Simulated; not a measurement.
# How long does CCSD(T) take for C3H2NNa?

C3H2NNa has 7 atoms, and is taken here as neutral and with spin multiplicity 1. A run at the CCSD(T)/def2-SVP level (81 basis functions) finished in 4.8 s, on 1 thread of an Intel Xeon 6975P-C (Granite Rapids). Every run below took under ten seconds.

Neighbour distances include: Na–N 2.61 Å, Na–C 2.36 to 2.92 Å, C–N 1.17 Å, C–C 1.36 to 1.43 Å. Single points, run with an electronic-structure code. Each run used 1 thread of an Intel Xeon 6975P-C (Granite Rapids).

| Method | Basis | Energy (hartree) | Correlation energy (hartree) | HOMO–LUMO gap (eV) | Dipole (D) | Wall time | Notes |
| --- | --- | --- | --- | --- | --- | --- | --- |
| PBE0 | def2-TZVPD (201 functions) | −332.26661 | – | 4.82 | 4.39 | 5.7 s | also forces |
| MP2 | def2-TZVPP (184 functions) | −331.91199 | −0.82351 | – | – | 3.9 s | 5 frozen orbitals |
| CCSD(T) | def2-SVP (81 functions) | −331.42697 | −0.59120 | – | – | 4.8 s | 5 frozen orbitals |

No ratio to PBE0/def2-TZVPD is drawn for MP2/def2-TZVPP or CCSD(T)/def2-SVP, since the runs differ in settings.

Another geometry was used too. Neighbour distances include: Na–N 2.50 Å, Na–C 2.32 to 2.77 Å, C–N 1.15 Å, C–C 1.35 to 1.39 Å. Single point, run with an electronic-structure code. Settings: def2-SVP (81 functions); no search from other starts. r²SCAN-D4 took 1.2 s on 1 thread of an Intel Xeon 6975P-C (Granite Rapids). Result: energy −332.19107 hartree.

The CCSD(T)/def2-SVP run was launched with `dft run input.yaml --threads 1 --pin off --max-ram 2610MiB --events-out events.jsonl --progress --plain --runs-dir runs`.

Each time is the wall time of a single run on a shared host, where other jobs can slow it. The times of the program are those of a development build of December 2026. Unless noted, its times include a search for a lower state from other starts. Results belong to these settings; their convergence is not shown here.
